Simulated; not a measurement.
# Timings for PtTe2: PBE, PBE0 and more

PtTe2 has 3 atoms, and is taken here with a charge of +1 and with spin multiplicity 2. A run at the PBE0-D4/def2-TZVP level (140 basis functions) needed 6.5 s, on 2 threads of an Arm Neoverse V2, building on an earlier run. Every run below took under ten seconds.

Neighbour distances: Pt–Te 2.55 Å, Te–Te 2.69 Å. Single points, run with an electronic-structure code. Settings: def2-TZVP (140 functions); unrestricted; no search from other starts; core potential; started from an earlier run. Hardware for each run: 2 threads of an Arm Neoverse V2.
- PBE-D4: 4.3 s; energy −655.23774 hartree
- r²SCAN-D4: 9.5 s; energy −655.44987 hartree
- PBE0-D4: 6.5 s; energy −655.20314 hartree

No ratio to PBE-D4 is drawn for r²SCAN-D4 or PBE0-D4, because of a start from an earlier run.

The PBE0-D4 run was launched with `dft run in.yaml --threads 2 --pin off --events-out ev --progress --plain --max-ram 4352MiB`.

Each time is the wall time of a single run on a shared host, where other jobs can slow it. The program was a development build of December 2026, and later builds may differ in speed. The results hold for the settings shown, and need not be converged.
